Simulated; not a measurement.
# Li64HO31 at 2 levels of theory: results, times and hardware

The system is a supercell of composition Li64HO31 with a charge of −1 per cell. A run at the HSE06 level (96 atoms, 1×1×1 shifted k mesh) finished in 12 s, on one NVIDIA GB200 GPU and 8 threads of an Arm Neoverse V2. Every run below took under a minute.

Cell: 96 atoms, edges of 9.160 Å, angles of 90°, 8.01 Å³ per atom. Single point with forces, populations and analysis of states, computed with an electronic-structure code. Settings: plane waves to 420 eV with PAW; a 1×1×1 shifted k mesh; no spin polarisation; symmetry off. HSE06 took 12 s on one NVIDIA GB200 GPU and 8 threads of an Arm Neoverse V2. Result: gap 3.21 eV, largest force 0.078 eV/Å.

Starting cell: 96 atoms, edges of 9.160 Å, angles of 90°, 8.01 Å³ per atom. Its atoms' positions may differ from those above. Relaxation of the atoms, run with an electronic-structure code. Further output: populations. Settings: plane waves to 420 eV with PAW; a 1×1×1 shifted k mesh; no spin polarisation; symmetry off. PBEsol took 12 s on one NVIDIA GB200 GPU and 8 threads of an Arm Neoverse V2. Result: gap 2.24 eV.

The HSE06 run was launched with `dft run in.yaml --threads 8 --pin off --max-ram 118750MiB --runs-dir r --events-out ev --progress --plain --backend cuda --devices 0, --max-vram 170GiB`.

Times are wall-clock times, each measured once on a host shared with other jobs, which makes it rough. Other jobs may have used the GPU too. The program was a development build of December 2026, and later builds may differ in speed. Gaps lie between the cell's highest filled and lowest empty level on the k mesh. The results hold for the settings shown, and need not be converged.
